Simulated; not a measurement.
# How long does CCSD(T) take for C3H7BCa?

C3H7BCa has 12 atoms, and is taken here as neutral and with spin multiplicity 1. A run at the CCSD(T)/def2-SVP level (115 basis functions) finished in 17 s, on 2 threads of an Arm Neoverse V1.

Neighbour distances include: Ca–C 2.67 to 2.69 Å, Ca–B 2.72 Å, C–C 1.37 to 1.45 Å, B–C 1.48 Å. Single points, computed with an electronic-structure code. Hardware for each run: 2 threads of an Arm Neoverse V1.

| Method | Basis | Energy (hartree) | Correlation energy (hartree) | HOMO–LUMO gap (eV) | Dipole (D) | Wall time | Notes |
| --- | --- | --- | --- | --- | --- | --- | --- |
| PBE0 | def2-TZVPD (247 functions) | −820.62218 | – | 4.15 | 2.14 | 11 s | also forces |
| MP2 | def2-TZVPP (258 functions) | −819.96770 | −0.82951 | – | – | 7.8 s | 9 frozen orbitals |
| CCSD(T) | def2-SVP (115 functions) | −819.61484 | −0.71915 | – | – | 17 s | 9 frozen orbitals |

No ratio to PBE0/def2-TZVPD is drawn for MP2/def2-TZVPP or CCSD(T)/def2-SVP, since the runs differ in settings.

Another geometry was used too. Neighbour distances include: Ca–C 2.33 to 2.91 Å, Ca–B 2.37 Å, C–C 1.35 to 1.45 Å, B–C 1.48 Å. Single point, run with an electronic-structure code. Settings: def2-SVP (115 functions); no search from other starts. r²SCAN-D4 took 2.9 s on 2 threads of an Arm Neoverse V1. Result: energy −820.57689 hartree.

The CCSD(T)/def2-SVP run was launched with `dft run input.yaml --threads 2 --pin off --max-ram 4350MiB --events-out events.jsonl --progress --plain --runs-dir runs`.

Each time is the wall time of a single run on a shared host, where other jobs can slow it. The times of the program are those of a development build of December 2026. Unless noted, its times include a search for a lower state from other starts. The results hold for the settings shown, and need not be converged.
